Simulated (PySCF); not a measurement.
CH3Cl2OY: results and run times by method

CH3Cl2OY has 8 atoms, and is taken here as neutral and with spin multiplicity 1. A run at the CCSD(T)/def2-TZVP level (194 basis functions) finished in 11 min in PySCF, on 2 threads of an Intel Xeon 6975P-C (Granite Rapids).

Neighbour distances: Y–Cl 2.47 Å, Y–O 1.98 Å, C–O 1.39 Å, C–H 1.10 Å. Single points, computed with PySCF 2.14.0. Settings: density fitting; core potential. Hardware for each run: 2 threads of an Intel Xeon 6975P-C (Granite Rapids).

Method     Basis                       Energy (hartree)  Correlation energy (hartree)  HOMO–LUMO gap (eV)  Dipole (D)  Wall time  Notes
PBE-D4     def2-TZVPP (244 functions)  −1073.67111       –                             3.77                3.18        18 s
SVWN5      def2-TZVPP (244 functions)  −1070.19202       –                             3.72                3.28        13 s
r²SCAN-D4  def2-TZVPP (244 functions)  −1074.07271       –                             4.49                3.20        29 s
B3LYP-D4   def2-TZVPP (244 functions)  −1074.23350       –                             5.42                3.16        17 s
PBE0-D4    def2-TZVPP (244 functions)  −1073.73664       –                             6.01                3.15        17 s
ωB97M-V    def2-TZVPP (244 functions)  −1074.01276       –                             9.76                3.11        60 s
B2PLYP     def2-TZVPP (244 functions)  −1073.75442       –                             –                   –           13 s       12 frozen orbitals
MP2        def2-TZVPP (244 functions)  −1072.73591       −1.03817                      –                   –           6.0 s      12 frozen orbitals
CCSD(T)    def2-TZVP (194 functions)   −1072.78818       −1.09442                      –                   –           11 min     12 frozen orbitals

With matching settings and hardware, ωB97M-V/def2-TZVPP took about 3.3 times as long as PBE-D4/def2-TZVPP, B2PLYP/def2-TZVPP about 0.72 times and MP2/def2-TZVPP about 0.33 times. A ratio under one can come from fewer iterations or a quieter host. No ratio to PBE-D4/def2-TZVPP is drawn for CCSD(T)/def2-TZVP, since the runs differ in settings.

The CCSD(T)/def2-TZVP run was launched with:
    python input.py

Times are wall-clock times, each measured once on a shared host, where other jobs can slow it. Results belong to these settings; their convergence is not shown here.
